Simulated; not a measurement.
# Timings for C3H7NO2: LDA, CCSD(T) and more

C3H7NO2 (SMILES CN=C(O)OC) has 13 atoms, and is taken here as neutral and with spin multiplicity 1. A run at the CCSD(T)/def2-TZVPP level (284 basis functions) needed 5.9 min, on 4 threads of an Arm Neoverse V1. Every run below took under ten minutes.

Neighbour distances: C–O 1.33 to 1.42 Å, C–N 1.26 to 1.44 Å, O–H 0.96 Å, C–H 1.09 to 1.10 Å. Single points, computed with an electronic-structure code. Each run used 4 threads of an Arm Neoverse V1.

| Method | Basis | Energy (hartree) | Correlation energy (hartree) | HOMO–LUMO gap (eV) | Dipole (D) | Wall time | Notes |
| --- | --- | --- | --- | --- | --- | --- | --- |
| LDA | def2-TZVPP (284 functions) | −321.24188 | – | 5.83 | – | 1.5 s |  |
| revPBE-D4 | def2-TZVPP (284 functions) | −323.78064 | – | 5.86 | – | 2.5 s |  |
| B97M-V | def2-TZVPP (284 functions) | −323.79712 | – | 6.39 | – | 10 s |  |
| r²SCAN-D4 | def2-TZVPP (284 functions) | −323.67838 | – | 6.70 | 1.17 | 5.5 s | also forces |
| HSE06-D4 | def2-TZVPP (284 functions) | −323.47579 | – | 7.27 | – | 3.5 s |  |
| PBE0-D4 | def2-TZVPP (284 functions) | −323.49265 | – | 8.05 | – | 3.2 s |  |
| ωB97X-V | def2-TZVPP (284 functions) | −323.74845 | – | 12.33 | – | 8.5 s |  |
| B2PLYP | def2-TZVPP (284 functions) | −323.60206 | – | – | – | 7.0 s | 6 frozen orbitals |
| MP2 | def2-QZVPP (552 functions) | −323.24936 | −1.26250 | – | – | 30 s | 6 frozen orbitals |
| RPA@PBE | def2-TZVPP (284 functions) | −323.76383 | −1.86122 | – | – | 7.0 s | 6 frozen orbitals |
| CCSD(T) | def2-TZVPP (284 functions) | −323.23003 | −1.25813 | – | – | 5.9 min | 6 frozen orbitals |

At the same numerical settings on the same kind of machine, B2PLYP/def2-TZVPP took about 4.7 times as long as LDA/def2-TZVPP, RPA@PBE/def2-TZVPP about 4.7 times and CCSD(T)/def2-TZVPP about 240 times. No ratio to LDA/def2-TZVPP is drawn for r²SCAN-D4/def2-TZVPP or MP2/def2-QZVPP, since the runs differ in settings.

The CCSD(T)/def2-TZVPP run was launched with `dft run in.yaml --threads 4 --pin off --events-out ev --progress --plain --max-ram 10444MiB`.

Times are wall-clock times, each measured once on a host shared with other jobs, which makes it rough. The times of the program are those of a development build of December 2026. Unless noted, its times include a search for a lower state from other starts. Results belong to these settings; their convergence is not shown here.
